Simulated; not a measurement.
Timings for GaAlSiH3OCl: r²SCAN and PBE0

GaAlSiH3OCl has 8 atoms, and is taken here as neutral and with spin multiplicity 3, which need not be its ground state. A run at the PBE0/def2-TZVPD level (253 basis functions) took 91 s, on 2 threads of an AMD EPYC 7R43 (Zen 3).

Neighbour distances include: Ga–O 1.84 Å, Al–Cl 2.13 Å, Al–Si 2.45 Å, Al–O 1.70 Å. Single point, computed with an electronic-structure code. Settings: def2-TZVPD (253 functions); unrestricted. PBE0 took 91 s on 2 threads of an AMD EPYC 7R43 (Zen 3). Result: energy −2993.38249 hartree.

Another geometry was used too. Neighbour distances include: Ga–O 1.81 Å, Al–Cl 2.04 Å, Al–Si 2.41 Å, Al–O 1.68 Å. Single point, computed with an electronic-structure code. Settings: def2-SVP (115 functions); unrestricted; no search from other starts. r²SCAN-D4 took 14 s on 2 threads of an AMD EPYC 7R43 (Zen 3). Result: energy −2993.29528 hartree.

The PBE0/def2-TZVPD run was launched with:
    dft run input.yaml --threads 2 --pin off --max-ram 4350MiB --events-out events.jsonl --progress --plain --runs-dir runs

Times are wall-clock times, each measured once on a host shared with other jobs, which makes it rough. The times of the program are those of a development build of December 2026. Unless noted, its times include a search for a lower state from other starts. The results hold for the settings shown, and need not be converged.
